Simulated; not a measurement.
# The cost of calculations on C6H16Cl2N2Zr

C6H16Cl2N2Zr has 27 atoms, and is taken here as neutral and with spin multiplicity 1. A run at the CCSD(T)/def2-TZVPP level (612 basis functions) finished in 95 s, on one NVIDIA H100 GPU and 11 threads of an AMD EPYC 7R13 (Zen 3). Every run below took under five minutes.

Neighbour distances include: Zr–Cl 2.38 to 2.39 Å, Zr–N 2.00 to 2.01 Å, Zr–C 2.86 to 2.95 Å, C–N 1.44 to 1.45 Å. Single points, computed with an electronic-structure code. Settings: core potential. Each one ran with one NVIDIA H100 GPU and 11 threads of an AMD EPYC 7R13 (Zen 3).

| Method | Basis | Energy (hartree) | Correlation energy (hartree) | HOMO–LUMO gap (eV) | Dipole (D) | Wall time | Notes |
| --- | --- | --- | --- | --- | --- | --- | --- |
| BLYP-D4 | def2-TZVPP (612 functions) | −1315.46980 | – | 3.68 | – | 2.3 s |  |
| revPBE-D4 | def2-TZVPP (612 functions) | −1315.46288 | – | 3.71 | – | 2.4 s |  |
| B97M-V | def2-TZVPP (612 functions) | −1315.40061 | – | 4.13 | – | 3.4 s |  |
| r²SCAN-D4 | def2-TZVPP (612 functions) | −1315.39635 | – | 4.05 | 4.17 | 3.3 s | also forces |
| BHLYP-D4 | def2-TZVPP (612 functions) | −1315.34980 | – | 7.91 | – | 2.3 s |  |
| HSE06-D4 | def2-TZVPP (612 functions) | −1314.87859 | – | 4.98 | – | 2.9 s |  |
| PBE0-D4 | def2-TZVPP (612 functions) | −1314.91733 | – | 5.75 | – | 2.4 s |  |
| PBE-QIDH | def2-TZVPP (612 functions) | −1314.62938 | – | – | – | 3.9 s | 18 frozen orbitals |
| MP2 | def2-QZVPP (1157 functions) | −1313.79377 | −2.40940 | – | – | 7.0 s | 18 frozen orbitals |
| RPA@PBE | def2-TZVPP (612 functions) | −1314.80192 | −3.60130 | – | – | 4.2 s | 18 frozen orbitals |
| CCSD(T) | def2-TZVPP (612 functions) | −1313.75954 | −2.42066 | – | – | 95 s | 18 frozen orbitals |

No ratio to BLYP-D4/def2-TZVPP is drawn for the higher levels, because of different settings or a GPU on a shared host.

The CCSD(T)/def2-TZVPP run was launched with `dft run in.yaml --threads 11 --pin off --events-out ev --progress --plain --max-ram 110592MiB --backend cuda --devices 0, --max-vram 75GiB`.

Each time is the wall time of a single run on a shared host, where other jobs can slow it. The times of the program are those of a development build of December 2026. Unless noted, its times include a search for a lower state from other starts. The results hold for the settings shown, and need not be converged.
